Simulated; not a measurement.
# What r²SCAN and CCSD(T) cost for C6H4NOP

C6H4NOP (SMILES N#Cc1ccc(O)cp1) has 13 atoms, and is taken here as neutral and with spin multiplicity 1. A run at the CCSD(T)/def2-SVP level (150 basis functions) finished in 2.0 min, on 2 threads of an Intel Xeon at 2.5 GHz (Skylake/Cascade Lake). Every run below took under five minutes.

Neighbour distances include: C–P 1.73 to 1.76 Å, C–O 1.35 Å, C–N 1.16 Å, C–C 1.39 to 1.43 Å. Single points, run with an electronic-structure code. Each one ran with 2 threads of an Intel Xeon at 2.5 GHz (Skylake/Cascade Lake).
- MP2 (def2-TZVPP, 346 functions; 13 frozen orbitals): 59 s; energy −701.20261 hartree, correlation energy −1.49438 hartree
- CCSD(T) (def2-SVP, 150 functions; 13 frozen orbitals): 2.0 min; energy −700.49102 hartree, correlation energy −1.31089 hartree

No ratio is drawn from the two times, since the runs differ in settings.

Another geometry was used too. Neighbour distances include: C–P 1.73 to 1.75 Å, C–O 1.35 Å, C–N 1.15 Å, C–C 1.37 to 1.41 Å. Single point, computed with an electronic-structure code. Settings: def2-SVP (150 functions); no search from other starts. r²SCAN-D4 took 6.6 s on 2 threads of an Intel Xeon at 2.5 GHz (Skylake/Cascade Lake). Result: energy −701.75106 hartree, HOMO–LUMO gap 3.54 eV.

The CCSD(T)/def2-SVP run was launched with `dft run input.yaml --threads 2 --pin off --max-ram 5220MiB --events-out events.jsonl --progress --plain --runs-dir runs`.

Each time is the wall time of a single run on a shared host, where other jobs can slow it. The program was a development build of December 2026, and later builds may differ in speed. Unless noted, its times include a search for a lower state from other starts. The results hold for the settings shown, and need not be converged.
